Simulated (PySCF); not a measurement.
The cost of calculations on C3H8F2O2Si

C3H8F2O2Si (SMILES CO[SiH2]OCC(F)F) has 16 atoms, and is taken here as neutral and with spin multiplicity 1. An NMR calculation at the PBE0/pcSseg-1 level (183 basis functions) needed 26 s in PySCF, on 1 thread of an Arm Neoverse V1. Every run below took under a minute.

Neighbour distances include: Si–O 1.61 to 1.62 Å, C–F 1.35 Å, C–O 1.37 to 1.39 Å, C–C 1.53 Å. NMR calculations with field gradients, computed with PySCF 2.14.0 (with in-house routines). Settings: density fitting. Hardware for each run: 1 thread of an Arm Neoverse V1.

Method   Basis                     Mean C shielding (ppm)  Mean H shielding (ppm)  HOMO–LUMO gap (eV)  Wall time
LC-ωPBE  3-21G (92 functions)      143.1                   28.57                   13.92               19 s
PBE0     pcSseg-1 (183 functions)  107.7                   27.25                   8.88                26 s

No ratio is drawn from the two times, since the runs differ in settings.

Times are wall-clock times, each measured once on a shared host, where other jobs can slow it. Results belong to these settings; their convergence is not shown here.
